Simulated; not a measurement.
# How long does CCSD(T) take for CH6CuSbSi?

CH6CuSbSi has 10 atoms, and is taken here as neutral and with spin multiplicity 1. A run at the CCSD(T)/def2-SVP level (119 basis functions) needed 56 s, on 2 threads of an Intel Xeon at 2.5 GHz (Skylake/Cascade Lake).

Neighbour distances include: Cu–Sb 2.48 Å, Si–Sb 2.62 Å, Cu–Si 2.41 Å, Si–C 1.88 Å. Single points, computed with an electronic-structure code. Settings: core potential. Each one ran with 2 threads of an Intel Xeon at 2.5 GHz (Skylake/Cascade Lake).

| Method | Basis | Energy (hartree) | Correlation energy (hartree) | HOMO–LUMO gap (eV) | Dipole (D) | Wall time | Notes |
| --- | --- | --- | --- | --- | --- | --- | --- |
| PBE0 | def2-TZVPD (238 functions) | −2211.62385 | – | 3.72 | 2.69 | 26 s | also forces |
| MP2 | def2-TZVPP (271 functions) | −2210.05952 | −1.53895 | – | – | 29 s | 15 frozen orbitals |
| CCSD(T) | def2-SVP (119 functions) | −2208.94120 | −0.80537 | – | – | 56 s | 15 frozen orbitals |

No ratio to PBE0/def2-TZVPD is drawn for MP2/def2-TZVPP or CCSD(T)/def2-SVP, since the runs differ in settings.

The CCSD(T)/def2-SVP run was launched with `dft run input.yaml --threads 2 --pin off --max-ram 4350MiB --events-out events.jsonl --progress --plain --runs-dir runs`.

Each time is the wall time of a single run on a host shared with other jobs, which makes it rough. The times of the program are those of a development build of December 2026. Unless noted, its times include a search for a lower state from other starts. The results hold for the settings shown, and need not be converged.
